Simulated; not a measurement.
C4H13BFN at 2 levels of theory: results, times and hardware

C4H13BFN (SMILES CCCC[BH-]([NH3+])F) has 20 atoms, and is taken here as neutral and with spin multiplicity 3, which need not be its ground state. A run at the PBE0/def2-SVPD level (247 basis functions) finished in 17 s, on 4 threads of an Arm Neoverse V1. Every run below took under a minute.

Neighbour distances include: B–F 1.40 Å, C–C 1.53 Å, B–N 1.68 Å, B–C 1.61 Å. Single point, computed with an electronic-structure code. Settings: def2-SVPD (247 functions); unrestricted. PBE0 took 17 s on 4 threads of an Arm Neoverse V1. Result: energy −338.93068 hartree.

Another geometry was used too. Neighbour distances include: B–F 1.39 Å, C–C 1.52 to 1.53 Å, B–N 1.68 Å, B–C 1.62 Å. Single point, run with an electronic-structure code. Settings: def2-SVP (163 functions); unrestricted; no search from other starts. r²SCAN-D4 took 5.4 s on 4 threads of an Arm Neoverse V1. Result: energy −339.08539 hartree.

The PBE0/def2-SVPD run was launched with:
    dft run input.yaml --threads 4 --pin off --max-ram 7830MiB --events-out events.jsonl --progress --plain --runs-dir runs

Each time is the wall time of a single run on a shared host, where other jobs can slow it. The program was a development build of December 2026, and later builds may differ in speed. Unless noted, its times include a search for a lower state from other starts. Results belong to these settings; their convergence is not shown here.
